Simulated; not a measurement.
# What r²SCAN and PBE0 cost for CH3AlFK

CH3AlFK (SMILES [CH3][Al]([F])[K]) has 7 atoms, and is taken here as neutral and with spin multiplicity 3, which need not be its ground state. A run at the PBE0/def2-TZVPD level (183 basis functions) needed 22 s, on 2 threads of an Arm Neoverse V1. Every run below took under a minute.

Neighbour distances: K–Al 3.38 Å, Al–F 1.71 Å, Al–C 2.00 Å, C–H 1.11 Å. Single point, computed with an electronic-structure code. Settings: def2-TZVPD (183 functions); unrestricted. PBE0 took 22 s on 2 threads of an Arm Neoverse V1. Result: energy −981.76180 hartree.

Another geometry was used too. Neighbour distances: K–Al 3.02 Å, Al–F 1.69 Å, Al–C 2.02 Å, C–H 1.10 Å. Single point, computed with an electronic-structure code. Settings: def2-SVP (85 functions); unrestricted; no search from other starts. r²SCAN-D4 took 8.1 s on 2 threads of an Arm Neoverse V1. Result: energy −981.72081 hartree.

The PBE0/def2-TZVPD run was launched with `dft run input.yaml --threads 2 --pin off --max-ram 4350MiB --events-out events.jsonl --progress --plain --runs-dir runs`.

Each time is the wall time of a single run on a host shared with other jobs, which makes it rough. The program was a development build of December 2026, and later builds may differ in speed. Unless noted, its times include a search for a lower state from other starts. Results belong to these settings; their convergence is not shown here.
